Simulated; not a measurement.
# How long does B3LYP take for CH4AlF?

CH4AlF has 7 atoms, and is taken here as neutral and with spin multiplicity 1. A geometry optimisation at the B3LYP/6-31G* level (57 basis functions) took 20 s, on 1 thread of an Arm Neoverse V2.

Neighbour distances at the start: Al–F 1.68 Å, C–H 1.09 to 1.10 Å. No bond of normal length joins AlF and CH4, which come within 2.53 Å. Geometry optimisation, run with an electronic-structure code. Settings: 6-31G* (57 functions). B3LYP took 20 s on 1 thread of an Arm Neoverse V2. Result: energy −382.85478 hartree, dipole 1.17 D.

Neighbour distances at the start: Al–F 1.68 Å, C–H 1.10 to 1.11 Å. No bond of normal length joins AlF and CH4, which come within 2.51 Å. Geometry optimisation, computed with an electronic-structure code. Settings: def2-SVP (66 functions). r²SCAN-D4 took 12 s on 1 thread of an Intel Xeon 6975P-C (Granite Rapids). Result: energy −382.55092 hartree, dipole 0.94 D.

The B3LYP/6-31G* run was launched with `dft run input.yaml --threads 1 --pin off --max-ram 2048MiB --backend cpu --events-out ev --progress --plain --runs-dir out`.

Times are wall-clock times, each measured once on a host shared with other jobs, which makes it rough. The times of the program are those of a development build of December 2026. Unless noted, its times include a search for a lower state from other starts. The results hold for the settings shown, and need not be converged.
